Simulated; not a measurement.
# Timings for Ga48O73: PBEsol and HSE06

The system is a supercell of composition Ga48O73 with a charge of −1 per cell. A run at the HSE06 level (121 atoms, 1×1×1 shifted k mesh) took 2.9 min, on one NVIDIA H100 GPU and 11 threads of an AMD EPYC 7R13 (Zen 3).

Cell: 121 atoms, edges of 12.277, 9.142 and 11.621 Å, angles of 90°, 103.7° and 90°, 10.47 Å³ per atom. Single point with forces, populations and analysis of states, computed with an electronic-structure code. Settings: plane waves to 420 eV with PAW; a 1×1×1 shifted k mesh; spin-polarised; symmetry off. HSE06 took 2.9 min on one NVIDIA H100 GPU and 11 threads of an AMD EPYC 7R13 (Zen 3). Result: gap 3.71 eV, largest force 0.328 eV/Å, net moment 1.00 μB.

Starting cell: 121 atoms, edges of 12.277, 9.142 and 11.621 Å, angles of 90°, 103.7° and 90°, 10.47 Å³ per atom. Its atoms' positions may differ from those above. Relaxation of the atoms, run with an electronic-structure code. Further output: populations. Settings: plane waves to 420 eV with PAW; a 1×1×1 shifted k mesh; spin-polarised; symmetry off. PBEsol took 16 s on one NVIDIA GB200 GPU and 8 threads of an Arm Neoverse V2. Result: no gap.

The HSE06 run was launched with `dft run in.yaml --threads 11 --pin off --max-ram 161500MiB --runs-dir r --events-out ev --progress --plain --backend cuda --devices 0, --max-vram 75GiB`.

Times are wall-clock times, each measured once on a shared host, where other jobs can slow it. Other jobs may have used the GPU too. The program was a development build of December 2026, and later builds may differ in speed. With spin, its times can include a search for a lower state. Gaps lie between the cell's highest filled and lowest empty level on the k mesh. The 1×1×1 mesh is coarse, and a denser one would cost more. Some runs may not have reached the lowest state. The results hold for the settings shown, and need not be converged.
